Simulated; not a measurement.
# AgAlSe2: results and run times by method

The system is a crystal of composition AgAlSe2. A relaxation of cell and atoms at the HSE06 level (4 atoms, 4×4×4 k mesh) took 13 min, on 2 threads of an Arm Neoverse N1.

Starting cell: 4 atoms, space group R3m, edges of 7.293 Å, angles of 33.3°, 25.95 Å³ per atom. Relaxations of cell and atoms, computed with an electronic-structure code. Settings: a 6×6×6 k mesh; no spin polarisation. Each one ran with 2 threads of an Arm Neoverse N1.

| Method | Basis | Relaxed volume (Å³/atom) | Gap (eV) | Wall time |
| --- | --- | --- | --- | --- |
| LDA | PAW, 420 eV | 23.91 | none | 60 s |
| PBEsol | PAW, 420 eV | 24.68 | none | 54 s |
| r²SCAN | PAW, 500 eV | 25.15 | none | 2.5 min |

No ratio to LDA is drawn for r²SCAN, since the runs differ in settings.

Starting cell: 4 atoms, space group R3m, edges of 7.314 Å, angles of 32.5°, 25.15 Å³ per atom. Relaxation of cell and atoms, computed with an electronic-structure code. Settings: plane waves to 420 eV with PAW; a 4×4×4 k mesh; no spin polarisation. HSE06 took 13 min on 2 threads of an Arm Neoverse N1. Result: relaxed volume 25.41 Å³/atom, no gap.

The HSE06 run was launched with `dft run input.yaml --threads 2 --pin off --max-ram 2211MiB --backend cpu --events-out ev --progress --plain --runs-dir out`.

Each time is the wall time of a single run on a shared host, where other jobs can slow it. The program was a development build of December 2026, and later builds may differ in speed. The 4×4×4 mesh is coarse, and a denser one would cost more. Results belong to these settings; their convergence is not shown here.
